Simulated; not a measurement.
# BeSe at 14 levels of theory: results, times and hardware

BeSe has 2 atoms, and is taken here as neutral and with spin multiplicity 3, which need not be its ground state. A run at the CCSDT(Q)/cc-pVDZ level (41 basis functions) needed 21 s, on 1 thread of an Intel Xeon at 2.5 GHz. Every run below took under five minutes.

Neighbour distances: Be–Se 1.87 Å. Single points, run with an electronic-structure code. Hardware for each run: 1 thread of an Intel Xeon at 2.5 GHz.

| Method | Basis | Energy (hartree) | Correlation energy (hartree) | Wall time | Notes |
| --- | --- | --- | --- | --- | --- |
| LDA | cc-pVDZ (41 functions) | −2412.55707 | – | 2.4 s | unrestricted |
| PBE | cc-pVDZ (41 functions) | −2415.80642 | – | 4.6 s | unrestricted |
| r²SCAN | cc-pVDZ (41 functions) | −2416.18157 | – | 7.5 s | unrestricted |
| HF | cc-pVDZ (41 functions) | −2414.42566 | – | 2.4 s | unrestricted |
| B3LYP | cc-pVDZ (41 functions) | −2416.24319 | – | 7.0 s | unrestricted |
| PBE0 | cc-pVDZ (41 functions) | −2415.89306 | – | 3.9 s | unrestricted |
| ωB97M-V | cc-pVDZ (41 functions) | −2416.05797 | – | 11 s | unrestricted |
| B2PLYP | cc-pVDZ (41 functions) | −2415.75763 | – | 6.5 s | 15 frozen orbitals; unrestricted |
| MP2 | def2-mTZVP (47 functions) | −2414.73674 | −0.29412 | 8.0 s | no frozen orbitals; restricted open-shell; also forces |
| RPA@PBE | cc-pVDZ (41 functions) | −2414.62480 | −0.21457 | 4.3 s | 15 frozen orbitals; unrestricted |
| SC-NEVPT2(4,5) | cc-pVDZ (41 functions) | −2414.53161 | – | 8.6 s | frozen core; restricted open-shell |
| CCSD(T) | cc-pVDZ (41 functions) | −2414.55360 | −0.12795 | 11 s | 15 frozen orbitals; unrestricted |
| CCSDT | def2-mTZVP (47 functions) | −2414.57638 | −0.13376 | 65 s | 15 frozen orbitals; restricted open-shell; also forces |
| CCSDT(Q) | cc-pVDZ (41 functions) | −2414.55453 | −0.12887 | 21 s | 15 frozen orbitals; unrestricted |

No ratio to PBE/cc-pVDZ is drawn for the higher levels, because of different settings or searches for a lower state. CCSDT(Q)/cc-pVDZ lies 0.93 millihartree below CCSD(T)/cc-pVDZ. A busy host probably lengthened several of these runs.

The CCSDT(Q)/cc-pVDZ run was launched with `dft run in.yaml --threads 1 --pin off --events-out ev --progress --plain --max-ram 2393MiB`.

Times are wall-clock times, each measured once on a shared host, where other jobs can slow it. The times of the program are those of a development build of December 2026. Unless noted, its times include a search for a lower state from other starts. Results belong to these settings; their convergence is not shown here.
